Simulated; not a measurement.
# The cost of calculations on Zn49O47

The system is a supercell of composition Zn49O47 with a charge of −2 per cell. A run at the HSE06 level (96 atoms, 1×1×1 shifted k mesh) needed 38 s, on one NVIDIA GB200 GPU and 8 threads of an Arm Neoverse V2. Every run below took under a minute.

Cell: 96 atoms, edges of 9.690, 11.189 and 10.429 Å, angles of 90°, 11.78 Å³ per atom. Single point with forces, populations and analysis of states, run with an electronic-structure code. Settings: plane waves to 420 eV with PAW; a 1×1×1 shifted k mesh; no spin polarisation; symmetry off. HSE06 took 38 s on one NVIDIA GB200 GPU and 8 threads of an Arm Neoverse V2. Result: gap 0.87 eV, largest force 0.163 eV/Å.

At one k point in this cell, the results of HSE06 may be off.

Starting cell: 96 atoms, edges of 9.690, 11.189 and 10.429 Å, angles of 90°, 11.78 Å³ per atom. Its atoms' positions may differ from those above. Relaxation of the atoms, computed with an electronic-structure code. Further output: populations. Settings: plane waves to 420 eV with PAW; a 1×1×1 shifted k mesh; no spin polarisation; symmetry off. PBEsol took 9.7 s on one NVIDIA GB200 GPU and 8 threads of an Arm Neoverse V2. Result: gap 0.47 eV.

The HSE06 run was launched with `dft run in.yaml --threads 8 --pin off --max-ram 118750MiB --runs-dir r --events-out ev --progress --plain --backend cuda --devices 0, --max-vram 170GiB`.

Times are wall-clock times, each measured once on a shared host, where other jobs can slow it. Other jobs may have used the GPU too. The times of the program are those of a development build of December 2026. Gaps lie between the cell's highest filled and lowest empty level on the k mesh. Results belong to these settings; their convergence is not shown here.
